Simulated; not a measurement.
# Timings for AsI3: PBE and r²SCAN

The system is a crystal of composition AsI3. A relaxation of cell and atoms at the r²SCAN level (4 atoms, 8×8×8 k mesh) took 1.9 min, on 1 thread of an Arm Neoverse V1. Every run below took under five minutes.

Starting cell: 4 atoms, space group Pm-3m, edges of 5.655 Å, angles of 90°, 45.21 Å³ per atom. Relaxations of cell and atoms, computed with an electronic-structure code. Settings: an 8×8×8 k mesh; no spin polarisation.

| Method | Basis | Relaxed volume (Å³/atom) | Gap (eV) | Wall time | Hardware |
| --- | --- | --- | --- | --- | --- |
| PBE | PAW, 420 eV | 47.33 | none | 45 s | 1 thread, Intel Xeon at 2.8 GHz (Skylake/Cascade Lake) |
| r²SCAN | PAW, 500 eV | 46.51 | none | 1.9 min | 1 thread, Arm Neoverse V1 |

No cost ratio is given, since the runs differ in hardware and settings.

The r²SCAN run was launched with `dft run input.yaml --threads 1 --pin off --max-ram 3072MiB --backend cpu --events-out ev --progress --plain --runs-dir out`.

Times are wall-clock times, each measured once on a shared host, where other jobs can slow it. The program was a development build of December 2026, and later builds may differ in speed. The results hold for the settings shown, and need not be converged.
